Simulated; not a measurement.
# Timings for C4H6F3NSi: r²SCAN, CCSD(T) and more

C4H6F3NSi (SMILES N#CC[SiH2]CC(F)(F)F) has 15 atoms, and is taken here as neutral and with spin multiplicity 1. A run at the CCSD(T)/def2-SVP level (160 basis functions) took 3.0 min, on 2 threads of an Intel Xeon at 2.5 GHz (Skylake/Cascade Lake). Every run below took under five minutes.

Neighbour distances include: Si–C 1.89 to 1.91 Å, C–F 1.34 to 1.35 Å, C–N 1.16 Å, C–C 1.45 to 1.50 Å. Single points, computed with an electronic-structure code. Each run used 2 threads of an Intel Xeon at 2.5 GHz (Skylake/Cascade Lake).

| Method | Basis | Energy (hartree) | Correlation energy (hartree) | Wall time | Notes |
| --- | --- | --- | --- | --- | --- |
| MP2 | def2-TZVPP (374 functions) | −798.61172 | −1.69961 | 54 s | 13 frozen orbitals |
| CCSD(T) | def2-SVP (160 functions) | −797.62390 | −1.42763 | 3.0 min | 13 frozen orbitals |

No ratio is drawn from the two times, since the runs differ in settings.

Another geometry was used too. Neighbour distances include: Si–C 1.91 to 1.92 Å, C–F 1.34 to 1.35 Å, C–N 1.14 Å, C–C 1.43 to 1.50 Å. Single point, run with an electronic-structure code. Settings: def2-SVP (160 functions); no search from other starts. r²SCAN-D4 took 7.2 s on 2 threads of an Intel Xeon at 2.5 GHz (Skylake/Cascade Lake). Result: energy −799.06797 hartree, HOMO–LUMO gap 7.78 eV.

The CCSD(T)/def2-SVP run was launched with `dft run input.yaml --threads 2 --pin off --max-ram 5220MiB --events-out events.jsonl --progress --plain --runs-dir runs`.

Times are wall-clock times, each measured once on a host shared with other jobs, which makes it rough. The times of the program are those of a development build of December 2026. Unless noted, its times include a search for a lower state from other starts. Results belong to these settings; their convergence is not shown here.
